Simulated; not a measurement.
# How long does r²SCAN take for GaSiH2OClF2?

GaSiH2OClF2 has 8 atoms, and is taken here as neutral and with spin multiplicity 1. A run at the r²SCAN-D4/def2-SVP level (120 basis functions) finished in 3.3 s, on 2 threads of an Arm Neoverse V2. Every run below took under ten seconds.

Neighbour distances include: Ga–Cl 2.26 Å, Ga–Si 2.78 Å, Ga–F 1.73 to 1.74 Å, Ga–O 1.92 Å. Single points, run with an electronic-structure code. Each one ran with 2 threads of an Arm Neoverse V2.
- r²SCAN-D4 (def2-SVP, 120 functions; no search from other starts): 3.3 s; energy −2949.97773 hartree, HOMO–LUMO gap 6.36 eV
- HF (STO-3G, 53 functions): 0.42 s; energy −2912.24398 hartree

No ratio is drawn from the two times, since the runs differ in settings.

The r²SCAN-D4/def2-SVP run was launched with `dft run input.yaml --threads 2 --pin off --max-ram 4350MiB --events-out events.jsonl --progress --plain --runs-dir runs`.

Times are wall-clock times, each measured once on a host shared with other jobs, which makes it rough. The program was a development build of December 2026, and later builds may differ in speed. Unless noted, its times include a search for a lower state from other starts. Results belong to these settings; their convergence is not shown here.
